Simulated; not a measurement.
# Timings for GaH4O2: PBE, CCSD(T) and more

GaH4O2 has 7 atoms, and is taken here with a charge of +1 and with spin multiplicity 1. A run at the CCSD(T)/def2-TZVPP level (166 basis functions) took 35 s, on 2 threads of an AMD EPYC 7R43 (Zen 3). Every run below took under a minute.

Neighbour distances: Ga–O 1.73 to 1.97 Å, Ga–H 1.52 Å, O–H 0.96 to 0.97 Å. Single points, run with an electronic-structure code. Settings: def2-TZVPP (166 functions). Each one ran with 2 threads of an AMD EPYC 7R43 (Zen 3).

| Method | Energy (hartree) | Correlation energy (hartree) | HOMO–LUMO gap (eV) | Wall time | Notes |
| --- | --- | --- | --- | --- | --- |
| PBE-D4 | −2077.10906 | – | – | 1.4 s |  |
| r²SCAN-D4 | −2077.47823 | – | – | 2.8 s |  |
| B3LYP-D4 | −2077.61989 | – | – | 2.2 s |  |
| PBE0-D4 | −2077.14873 | – | 8.52 | 1.8 s |  |
| ωB97M-V | −2077.40681 | – | – | 5.5 s |  |
| CCSD(T) | −2075.92484 | −0.73872 | – | 35 s | 11 frozen orbitals |

At the same numerical settings on the same kind of machine, r²SCAN-D4 took about 1.9 times as long as PBE-D4, ωB97M-V about 3.8 times and CCSD(T) about 24 times.

The CCSD(T) run was launched with `dft run in.yaml --threads 2 --pin off --events-out ev --progress --plain --max-ram 4352MiB`.

Times are wall-clock times, each measured once on a host shared with other jobs, which makes it rough. The program was a development build of December 2026, and later builds may differ in speed. Unless noted, its times include a search for a lower state from other starts. The results hold for the settings shown, and need not be converged.
